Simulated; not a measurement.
# How long does HSE06 take for CuCd16Si15P32?

The system is a supercell of composition CuCd16Si15P32 with a charge of −1 per cell. A run at the HSE06 level (64 atoms, 1×1×1 shifted k mesh) took 23 s, on one NVIDIA GB200 GPU and 8 threads of an Arm Neoverse V2.

Cell: 64 atoms, edges of 11.289, 11.289 and 10.501 Å, angles of 90°, 20.91 Å³ per atom. Single points with forces, populations and analysis of states, computed with an electronic-structure code. Settings: a 1×1×1 shifted k mesh; no spin polarisation; symmetry off. Hardware for each run: one NVIDIA GB200 GPU and 8 threads of an Arm Neoverse V2.
- r²SCAN (plane waves to 500 eV with PAW): 4.5 s; gap 0.14 eV, largest force 0.256 eV/Å
- HSE06 (plane waves to 420 eV with PAW): 23 s; largest force 0.436 eV/Å

No ratio is drawn from the two times, since the runs differ in settings. At one k point in this cell, the results of HSE06 may be off.

The HSE06 run was launched with `dft run in.yaml --threads 8 --pin off --max-ram 118750MiB --runs-dir r --events-out ev --progress --plain --backend cuda --devices 0, --max-vram 170GiB`.

Each time is the wall time of a single run on a shared host, where other jobs can slow it. Other jobs may have used the GPU too. The times of the program are those of a development build of December 2026. Gaps lie between the cell's highest filled and lowest empty level on the k mesh. The results hold for the settings shown, and need not be converged.
